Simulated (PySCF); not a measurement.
# C7H4ClO2: results and run times by method

C7H4ClO2 (SMILES O=C([O-])c1cccc(Cl)c1) has 14 atoms, and is taken here with a charge of −1 and with spin multiplicity 1. An NMR calculation at the PBE0/pcSseg-1 level (197 basis functions) took 36 s in PySCF, on 1 thread of an AMD EPYC 7B13 (Zen 3). Every run below took under a minute.

Neighbour distances: C–Cl 1.75 Å, C–O 1.24 Å, C–C 1.38 to 1.58 Å, C–H 1.08 Å. NMR calculations with field gradients and a triplet excitation, computed with PySCF 2.14.0 (with in-house routines). Settings: pcSseg-1 (197 functions); density fitting. Each one ran with 1 thread of an AMD EPYC 7B13 (Zen 3).
- B97-D: 48 s; mean C shielding 47.1 ppm, mean H shielding 24.41 ppm, HOMO–LUMO gap 2.51 eV
- PBE0 (also fields on a grid): 36 s; mean C shielding 45.6 ppm, mean H shielding 24.04 ppm, HOMO–LUMO gap 4.88 eV

No ratio is drawn from the two times, since the runs differ in settings.

Times are wall-clock times, each measured once on a host shared with other jobs, which makes it rough. The results hold for the settings shown, and need not be converged.
